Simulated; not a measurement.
# Timings for Ge2Cl2: PBE, MP2 and more

Ge2Cl2 has 4 atoms, and is taken here as neutral and with spin multiplicity 3, which need not be its ground state. A run at the MP2/def2-TZVP level (170 basis functions) finished in 4.3 s, on 4 threads of an Arm Neoverse V2, building on an earlier run. Every run below took under a minute.

Neighbour distances: Ge–Ge 2.58 Å, Ge–Cl 2.21 Å. Single points, computed with an electronic-structure code. Settings: def2-TZVP (170 functions); unrestricted; no search from other starts; started from an earlier run. Each one ran with 4 threads of an Arm Neoverse V2.

| Method | Energy (hartree) | Correlation energy (hartree) | Wall time | Notes |
| --- | --- | --- | --- | --- |
| PBE-D4 | −5073.50949 | – | 2.2 s |  |
| r²SCAN-D4 | −5074.41833 | – | 6.5 s |  |
| BHLYP-D4 | −5074.46096 | – | 4.8 s |  |
| PBE0-D4 | −5073.67422 | – | 4.1 s |  |
| ωB97X-V | −5073.95390 | – | 11 s |  |
| MP2 | −5070.62522 | −0.80440 | 4.3 s | 28 frozen orbitals |

No ratio to PBE-D4 is drawn for the higher levels, because of a start from an earlier run.

The MP2 run was launched with `dft run in.yaml --threads 4 --pin off --events-out ev --progress --plain --max-ram 4787MiB`.

Times are wall-clock times, each measured once on a shared host, where other jobs can slow it. The times of the program are those of a development build of December 2026. Results belong to these settings; their convergence is not shown here.
